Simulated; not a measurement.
# What PBE and PBE0 cost for PtAu3

PtAu3 has 4 atoms, and is taken here as neutral and with spin multiplicity 2. A run at the PBE0-D4/def2-TZVPD level (172 basis functions) took 38 s, on 2 threads of an AMD EPYC 7R43 (Zen 3), building on an earlier run.

Neighbour distances: Au–Au 2.79 Å, Pt–Au 2.56 to 2.62 Å. Single points, run with an electronic-structure code. Settings: def2-TZVPD (172 functions); unrestricted; no search from other starts; core potential; started from an earlier run. Hardware for each run: 2 threads of an AMD EPYC 7R43 (Zen 3).

| Method | Energy (hartree) | Wall time |
| --- | --- | --- |
| PBE-D4 | −526.79029 | 1.8 min |
| B97M-V | −526.54357 | 1.9 min |
| r²SCAN-D4 | −526.83049 | 1.9 min |
| HF | −522.83728 | 12 s |
| BHLYP-D4 | −526.04064 | 41 s |
| PBE0-D4 | −526.57756 | 38 s |
| ωB97X-V | −526.42538 | 2.0 min |

No ratio to PBE-D4 is drawn for the higher levels, because of a start from an earlier run.

The PBE0-D4 run was launched with `dft run in.yaml --threads 2 --pin off --events-out ev --progress --plain --max-ram 4352MiB`.

Each time is the wall time of a single run on a shared host, where other jobs can slow it. The times of the program are those of a development build of December 2026. Results belong to these settings; their convergence is not shown here.
